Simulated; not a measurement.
# How long does CCSD(T) take for CH4FSn?

CH4FSn has 7 atoms, and is taken here with a charge of +1 and with spin multiplicity 1. A run at the CCSD(T)/def2-TZVPP level (168 basis functions) finished in 70 s, on 2 threads of an Arm Neoverse V1. Every run below took under five minutes.

Neighbour distances: Sn–C 2.13 Å, F–H 0.93 Å, C–H 1.09 to 1.10 Å. No bond of normal length joins HF and CH3Sn, which come within 2.45 Å. Single points, run with an electronic-structure code. Settings: def2-TZVPP (168 functions); core potential. Hardware for each run: 2 threads of an Arm Neoverse V1.
- PBE-D4: 2.0 s; energy −354.30768 hartree
- r²SCAN-D4: 4.4 s; energy −354.46840 hartree
- B3LYP-D4: 2.9 s; energy −354.54624 hartree
- PBE0-D4: 2.9 s; energy −354.32057 hartree, HOMO–LUMO gap 4.33 eV
- ωB97M-V: 9.5 s; energy −354.35785 hartree
- CCSD(T) (6 frozen orbitals): 70 s; energy −353.57903 hartree, correlation energy −0.76528 hartree

At the same numerical settings on the same kind of machine, r²SCAN-D4 took about 2.2 times as long as PBE-D4, ωB97M-V about 4.7 times and CCSD(T) about 35 times.

The CCSD(T) run was launched with `dft run in.yaml --threads 2 --pin off --events-out ev --progress --plain --max-ram 4352MiB`.

Times are wall-clock times, each measured once on a shared host, where other jobs can slow it. The program was a development build of December 2026, and later builds may differ in speed. Unless noted, its times include a search for a lower state from other starts. Results belong to these settings; their convergence is not shown here.
